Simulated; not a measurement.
# What MP2 and CCSD(T) cost for C2H5GaGe

C2H5GaGe has 9 atoms, and is taken here as neutral and with spin multiplicity 1. A run at the CCSD(T)/def2-SVP level (117 basis functions) finished in 23 s, on 2 threads of an Intel Xeon Platinum 8375C (Ice Lake).

Neighbour distances: Ga–Ge 2.43 Å, Ge–C 1.90 Å, Ga–C 2.01 to 2.40 Å, C–H 1.09 to 1.10 Å. Single points, computed with an electronic-structure code. Each run used 2 threads of an Intel Xeon Platinum 8375C (Ice Lake).

| Method | Basis | Energy (hartree) | Correlation energy (hartree) | Wall time | Notes |
| --- | --- | --- | --- | --- | --- |
| MP2 | def2-TZVPP (228 functions) | −4078.04119 | −0.81712 | 11 s | 20 frozen orbitals |
| CCSD(T) | def2-SVP (117 functions) | −4077.38591 | −0.76488 | 23 s | 20 frozen orbitals |

No cost ratio is given, since the runs differ in settings.

The CCSD(T)/def2-SVP run was launched with `dft run input.yaml --threads 2 --pin off --max-ram 4350MiB --events-out events.jsonl --progress --plain --runs-dir runs`.

Each time is the wall time of a single run on a host shared with other jobs, which makes it rough. The program was a development build of December 2026, and later builds may differ in speed. Unless noted, its times include a search for a lower state from other starts. Results belong to these settings; their convergence is not shown here.
